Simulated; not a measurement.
How long does HSE06 take for Si10PO24?

The system is a supercell of composition Si10PO24 with a charge of −2 per cell. A run at the HSE06 level (35 atoms, 1×1×1 shifted k mesh) needed 2.6 min, on 8 threads of an Arm Neoverse V2, building on an earlier run. Every run below took under five minutes.

Cell: 35 atoms, edges of 7.454, 7.454 and 10.042 Å, angles of 70.3°, 70.3° and 71.4°, 13.75 Å³ per atom. Single points with forces, computed with an electronic-structure code. Settings: a 1×1×1 shifted k mesh; spin-polarised; total moment held. Each run used 8 threads of an Arm Neoverse V2.

Method  Basis                         Gap (eV)  Largest force (eV/Å)  Net moment (μB)  Wall time  Notes
PBE     PAW (an earlier set), 550 eV  0.20      0.024                 1.00             8.8 s
r²SCAN  PAW (an earlier set), 500 eV  0.25      0.856                 1.00             13 s
HSE06   PAW (an earlier set), 420 eV  0.73      1.211                 1.00             2.6 min    started from an earlier run; also populations, field gradients and analysis of states

No ratio to PBE is drawn for r²SCAN or HSE06, since the runs differ in settings. At one k point in this cell, the results of HSE06 may be off.

The HSE06 run was launched with:
    dft run input.yaml --threads 8 --pin off --max-ram 19783MiB --backend cpu --events-out ev --progress --plain --runs-dir out

Times are wall-clock times, each measured once on a host shared with other jobs, which makes it rough. The program was a development build of December 2026, and later builds may differ in speed. With spin, its times can include a search for a lower state. Gaps lie between the cell's highest filled and lowest empty level on the k mesh. The 1×1×1 mesh is coarse, and a denser one would cost more. Results belong to these settings; their convergence is not shown here.
